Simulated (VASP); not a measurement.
# The cost of calculations on TiO2

The system is a periodic cell of composition TiO2. A run at the r²SCAN level (6 atoms, 5×5×7 shifted k mesh) needed 20 min in VASP, with 1 MPI rank on an Intel Xeon 6975P-C (Granite Rapids).

Cell: 6 atoms, space group P1, edges of 5.410, 5.404 and 5.407 Å, angles of 139.4°, 139.5° and 58.8°, 11.05 Å³ per atom. Single points with forces, stress and populations, computed with VASP 6.6.1. Settings: plane waves to 520 eV with PAW (O, Ti_sv); a 5×5×7 shifted k mesh; spin-polarised.
- PBE: 4.9 min with 1 MPI rank on an Intel Xeon Platinum 8559C (Emerald Rapids); gap 1.87 eV, pressure 48.3 GPa, largest force 9.362 eV/Å
- r²SCAN: 20 min with 1 MPI rank on an Intel Xeon 6975P-C (Granite Rapids); gap 2.30 eV, pressure 45.5 GPa, largest force 9.613 eV/Å

No ratio is drawn from the two times, since the runs differ in hardware and settings. From PBE to r²SCAN the gap goes from 1.87 to 2.30 eV. The forces show that the atoms are well away from equilibrium. The time of r²SCAN includes a first step with PBE, which took 3.9 min. A busy host probably lengthened the run of PBE.

Each step of the r²SCAN run was launched with `mpirun -np 1 vasp_std > vasp.out`.

Each time is the wall time of a single run on a shared host, where other jobs can slow it. Gaps are read on the k mesh, which can miss the band edges. Results belong to these settings; their convergence is not shown here.
